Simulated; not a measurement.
Timings for BeBNH2IF: MP2 and CCSD(T)

BeBNH2IF (SMILES [BeH][NH]B(F)I) has 7 atoms, and is taken here as neutral and with spin multiplicity 1. A run at the CCSD(T)/def2-SVP level (87 basis functions) took 35 s, on 1 thread of an AMD EPYC (Zen 3). Every run below took under a minute.

Neighbour distances include: B–I 2.20 Å, B–F 1.32 Å, B–N 1.39 Å, Be–N 1.57 Å. Single points, run with an electronic-structure code. Settings: core potential. Each one ran with 1 thread of an AMD EPYC (Zen 3).

Method   Basis                       Energy (hartree)  Correlation energy (hartree)  Wall time  Notes
MP2      def2-TZVPP (190 functions)  −492.40451        −1.12050                      18 s       7 frozen orbitals
CCSD(T)  def2-SVP (87 functions)     −491.65984        −0.62289                      35 s       7 frozen orbitals

No cost ratio is given, since the runs differ in settings.

The CCSD(T)/def2-SVP run was launched with:
    dft run input.yaml --threads 1 --pin off --max-ram 2610MiB --events-out events.jsonl --progress --plain --runs-dir runs

Each time is the wall time of a single run on a host shared with other jobs, which makes it rough. The program was a development build of December 2026, and later builds may differ in speed. Unless noted, its times include a search for a lower state from other starts. Results belong to these settings; their convergence is not shown here.
